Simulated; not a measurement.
# What PBE and CCSD(T) cost for InHO2

InHO2 has 4 atoms, and is taken here with a charge of +1 and with spin multiplicity 2. A run at the CCSD(T)/def2-TZVPP level (126 basis functions) finished in 85 s, on 2 threads of an Arm Neoverse V2, building on an earlier run.

Neighbour distances: In–O 2.11 to 2.49 Å, O–O 1.46 Å, O–H 0.96 Å. Single points, run with an electronic-structure code. Settings: unrestricted; no search from other starts; core potential; started from an earlier run. Each one ran with 2 threads of an Arm Neoverse V2.

| Method | Basis | Energy (hartree) | Correlation energy (hartree) | Wall time | Notes |
| --- | --- | --- | --- | --- | --- |
| LDA | def2-TZVP (118 functions) | −339.48737 | – | 1.1 s |  |
| PBE-D4 | def2-TZVP (118 functions) | −340.73951 | – | 2.4 s |  |
| B97M-V | def2-TZVP (118 functions) | −340.83032 | – | 9.5 s |  |
| r²SCAN-D4 | def2-TZVP (118 functions) | −340.87435 | – | 5.5 s |  |
| r²SCAN0-D4 | def2-TZVP (118 functions) | −340.80267 | – | 7.5 s |  |
| r²SCANh-D4 | def2-TZVP (118 functions) | −340.84502 | – | 6.0 s |  |
| ωB97X-V | def2-TZVP (118 functions) | −340.78787 | – | 17 s |  |
| CCSD(T) | def2-TZVPP (126 functions) | −339.96616 | −0.74172 | 85 s | 6 frozen orbitals |

No ratio to PBE-D4/def2-TZVP is drawn for the higher levels, because of different settings or a start from an earlier run.

The CCSD(T)/def2-TZVPP run was launched with `dft run in.yaml --threads 2 --pin off --events-out ev --progress --plain --max-ram 4352MiB`.

Times are wall-clock times, each measured once on a shared host, where other jobs can slow it. The times of the program are those of a development build of December 2026. Results belong to these settings; their convergence is not shown here.
